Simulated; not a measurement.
# Timings for LiInH2: PBE, CCSD(T) and more

LiInH2 has 4 atoms, and is taken here as neutral and with spin multiplicity 1. A run at the CCSD(T)/def2-TZVPP level (97 basis functions) needed 2.7 s, on 2 threads of an Arm Neoverse V2. Every run below took under ten seconds.

Neighbour distances: Li–In 2.57 Å, In–H 1.78 to 2.07 Å, Li–H 1.71 Å. Single points, run with an electronic-structure code. Settings: def2-TZVPP (97 functions); core potential. Hardware for each run: 2 threads of an Arm Neoverse V2.

| Method | Energy (hartree) | Correlation energy (hartree) | HOMO–LUMO gap (eV) | Wall time | Notes |
| --- | --- | --- | --- | --- | --- |
| PBE-D4 | −198.80215 | – | – | 0.80 s |  |
| r²SCAN-D4 | −198.89059 | – | – | 1.6 s |  |
| B3LYP-D4 | −198.91419 | – | – | 1.2 s |  |
| PBE0-D4 | −198.80510 | – | 3.35 | 1.1 s |  |
| ωB97M-V | −198.75577 | – | – | 3.5 s |  |
| CCSD(T) | −198.15644 | −0.36382 | – | 2.7 s | 4 frozen orbitals |

On like hardware and at like settings, ωB97M-V took about 2.1 times as long as r²SCAN-D4, and CCSD(T) about 1.6 times.

The CCSD(T) run was launched with `dft run in.yaml --threads 2 --pin off --events-out ev --progress --plain --max-ram 4352MiB`.

Times are wall-clock times, each measured once on a host shared with other jobs, which makes it rough. The program was a development build of December 2026, and later builds may differ in speed. Unless noted, its times include a search for a lower state from other starts. Results belong to these settings; their convergence is not shown here.
